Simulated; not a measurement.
# Ga4As4 at 7 levels of theory: results, times and hardware

Ga4As4 has 8 atoms, and is taken here with a charge of −1 and with spin multiplicity 2. A run at the PBE0-D4/def2-SVP level (256 basis functions) needed 19 s, on 6 threads of an Intel Xeon Platinum 8488C (Sapphire Rapids), building on an earlier run. Every run below took under a minute.

Neighbour distances: As–As 2.52 to 2.54 Å, Ga–As 2.37 to 2.88 Å, Ga–Ga 2.91 to 3.02 Å. Single points, computed with an electronic-structure code. Settings: unrestricted; no search from other starts. Each run used 6 threads of an Intel Xeon Platinum 8488C (Sapphire Rapids).

| Method | Basis | Energy (hartree) | Wall time | Notes |
| --- | --- | --- | --- | --- |
| PBE-D4 | def2-SVP (256 functions) | −16638.69102 | 5.0 s | started from an earlier run |
| revPBE-D4 | def2-SVP (256 functions) | −16639.92764 | 5.5 s | started from an earlier run |
| r²SCAN-D4 | def2-SVP (256 functions) | −16641.11189 | 17 s | started from an earlier run; also forces |
| HF | 6-31G (216 functions) | −16627.25212 | 21 s |  |
| B3LYP-D4 | 6-31G (216 functions) | −16640.76879 | 15 s |  |
| BHLYP-D4 | def2-SVP (256 functions) | −16640.97326 | 21 s | started from an earlier run |
| PBE0-D4 | def2-SVP (256 functions) | −16639.07673 | 19 s | started from an earlier run |

On like hardware and at like settings, B3LYP-D4/6-31G took about 0.69 times as long as HF/6-31G. A ratio under one can come from fewer iterations or a quieter host. No ratio to HF/6-31G is drawn for BHLYP-D4/def2-SVP or PBE0-D4/def2-SVP, since the runs differ in settings.

The PBE0-D4/def2-SVP run was launched with `dft run in.yaml --threads 6 --pin off --events-out ev --progress --plain --max-ram 7833MiB`.

Times are wall-clock times, each measured once on a host shared with other jobs, which makes it rough. The program was a development build of December 2026, and later builds may differ in speed. The results hold for the settings shown, and need not be converged.
